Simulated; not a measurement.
# Li12 at 3 levels of theory: results, times and hardware

Li12 has 12 atoms, and is taken here with a charge of +1 and with spin multiplicity 2. A run at the PBE0/def2-TZVP level (168 basis functions) took 7.5 s, on 4 threads of an Arm Neoverse V2, building on an earlier run. Every run below took under a minute.

Neighbour distances: Li–Li 2.54 to 3.19 Å. Single points, run with an electronic-structure code. Settings: def2-TZVP (168 functions); unrestricted; no search from other starts; started from an earlier run. Each one ran with 4 threads of an Arm Neoverse V2.
- PBE: 4.5 s; energy −89.84135 hartree
- r²SCAN: 24 s; energy −90.04193 hartree
- PBE0: 7.5 s; energy −89.88936 hartree

No ratio to PBE is drawn for r²SCAN or PBE0, because of a start from an earlier run. ⟨S²⟩ of the unrestricted determinant reaches 0.99, against 0.75 for a pure spin state.

The PBE0 run was launched with `dft run in.yaml --threads 4 --pin off --events-out ev --progress --plain --max-ram 3916MiB`.

Times are wall-clock times, each measured once on a host shared with other jobs, which makes it rough. The program was a development build of December 2026, and later builds may differ in speed. Results belong to these settings; their convergence is not shown here.
